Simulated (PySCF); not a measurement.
# How long does CCSD(T) take for Mg2Cl4?

Mg2Cl4 has 6 atoms, and is taken here as neutral and with spin multiplicity 1. A run at the CCSD(T)/def2-SVP level (108 basis functions) took 72 s in PySCF, on 2 threads of an Arm Neoverse V1. Every run below took under five minutes.

Neighbour distances: Mg–Cl 2.18 to 2.35 Å, Mg–Mg 3.23 Å. Single points, computed with PySCF 2.14.0. Settings: density fitting. Hardware for each run: 2 threads of an Arm Neoverse V1.

| Method | Basis | Energy (hartree) | Correlation energy (hartree) | HOMO–LUMO gap (eV) | Wall time | Notes |
| --- | --- | --- | --- | --- | --- | --- |
| PBE-D4 | def2-TZVPP (232 functions) | −2240.37933 | – | 4.87 | 22 s |  |
| SVWN5 | def2-TZVPP (232 functions) | −2233.56962 | – | 4.75 | 16 s |  |
| r²SCAN-D4 | def2-TZVPP (232 functions) | −2241.21846 | – | 5.68 | 43 s |  |
| B3LYP-D4 | def2-TZVPP (232 functions) | −2241.49162 | – | 6.41 | 22 s |  |
| PBE0-D4 | def2-TZVPP (232 functions) | −2240.57092 | – | 6.96 | 22 s |  |
| ωB97M-V | def2-TZVPP (232 functions) | −2241.27826 | – | 10.60 | 86 s |  |
| B2PLYP | def2-TZVPP (232 functions) | −2240.73726 | – | – | 23 s | 22 frozen orbitals |
| MP2 | def2-TZVPP (232 functions) | −2238.80098 | −1.14314 | – | 7.8 s | 22 frozen orbitals |
| CCSD(T) | def2-SVP (108 functions) | −2237.55959 | −0.66251 | – | 72 s | 22 frozen orbitals |

On like hardware and at like settings, ωB97M-V/def2-TZVPP took about 4.0 times as long as PBE-D4/def2-TZVPP, B2PLYP/def2-TZVPP about as long and MP2/def2-TZVPP about 0.36 times. A ratio under one can come from fewer iterations or a quieter host. No ratio to PBE-D4/def2-TZVPP is drawn for CCSD(T)/def2-SVP, since the runs differ in settings.

The CCSD(T)/def2-SVP run was launched with `python input.py`.

Times are wall-clock times, each measured once on a host shared with other jobs, which makes it rough. Results belong to these settings; their convergence is not shown here.
